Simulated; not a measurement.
# The cost of calculations on CH7AlFGaSi2

CH7AlFGaSi2 has 13 atoms, and is taken here with a charge of +1 and with spin multiplicity 2. A run at the CCSD(T)/def2-TZVPP level (334 basis functions) finished in 34 s, on one NVIDIA H100 GPU and 2 threads of an AMD EPYC 7R13 (Zen 3). Every run below took under a minute.

Neighbour distances include: Ga–Si 2.34 Å, Ga–Al 2.48 Å, Si–Si 2.32 Å, Al–Si 2.50 to 2.60 Å. Single points, computed with an electronic-structure code. Settings: unrestricted. Each run used one NVIDIA H100 GPU and 2 threads of an AMD EPYC 7R13 (Zen 3).

| Method | Basis | Energy (hartree) | Correlation energy (hartree) | Wall time | Notes |
| --- | --- | --- | --- | --- | --- |
| PBE-D4 | def2-TZVPP (334 functions) | −2887.41540 | – | 4.4 s |  |
| r²SCAN-D4 | def2-TZVPP (334 functions) | −2888.13063 | – | 4.8 s |  |
| B3LYP-D4 | def2-TZVPP (334 functions) | −2888.40686 | – | 3.8 s |  |
| PBE0-D4 | def2-TZVPP (334 functions) | −2887.53555 | – | 3.7 s |  |
| ωB97M-V | def2-TZVPP (334 functions) | −2888.04867 | – | 8.5 s |  |
| B2PLYP | def2-TZVPP (334 functions) | −2887.45027 | – | 5.5 s | 26 frozen orbitals |
| MP2 | def2-QZVPP (623 functions) | −2885.59382 | −1.25801 | 20 s | 26 frozen orbitals |
| CCSD(T) | def2-TZVPP (334 functions) | −2885.31003 | −1.04564 | 34 s | 26 frozen orbitals |

No ratio to PBE-D4/def2-TZVPP is drawn for the higher levels, because of different settings or searches for a lower state.

The CCSD(T)/def2-TZVPP run was launched with `dft run in.yaml --threads 2 --pin off --events-out ev --progress --plain --max-ram 20480MiB --backend cuda --devices 0, --max-vram 18GiB`.

Times are wall-clock times, each measured once on a shared host, where other jobs can slow it. Other jobs may have used the GPU too. The times of the program are those of a development build of December 2026. Unless noted, its times include a search for a lower state from other starts. Results belong to these settings; their convergence is not shown here.
